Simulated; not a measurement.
# The cost of calculations on C4H6BN

C4H6BN (SMILES NB1C=CC=C1) has 12 atoms, and is taken here as neutral and with spin multiplicity 3, which need not be its ground state. A run at the PBE0/def2-SVPD level (168 basis functions) needed 9.6 s, on 2 threads of an Intel Xeon at 2.7 GHz.

Neighbour distances include: C–C 1.35 to 1.50 Å, B–N 1.39 Å, B–C 1.59 Å, N–H 1.01 Å. Single point, computed with an electronic-structure code. Settings: def2-SVPD (168 functions); unrestricted. PBE0 took 9.6 s on 2 threads of an Intel Xeon at 2.7 GHz. Result: energy −235.12499 hartree.

Another geometry was used too. Neighbour distances include: C–C 1.34 to 1.48 Å, B–N 1.38 Å, B–C 1.58 Å, N–H 1.01 Å. Single point, computed with an electronic-structure code. Settings: def2-SVP (114 functions); unrestricted; no search from other starts. r²SCAN-D4 took 2.7 s on 2 threads of an Intel Xeon at 2.7 GHz. Result: energy −235.25607 hartree.

The PBE0/def2-SVPD run was launched with `dft run input.yaml --threads 2 --pin off --max-ram 5220MiB --events-out events.jsonl --progress --plain --runs-dir runs`.

Times are wall-clock times, each measured once on a shared host, where other jobs can slow it. The times of the program are those of a development build of December 2026. Unless noted, its times include a search for a lower state from other starts. The results hold for the settings shown, and need not be converged.
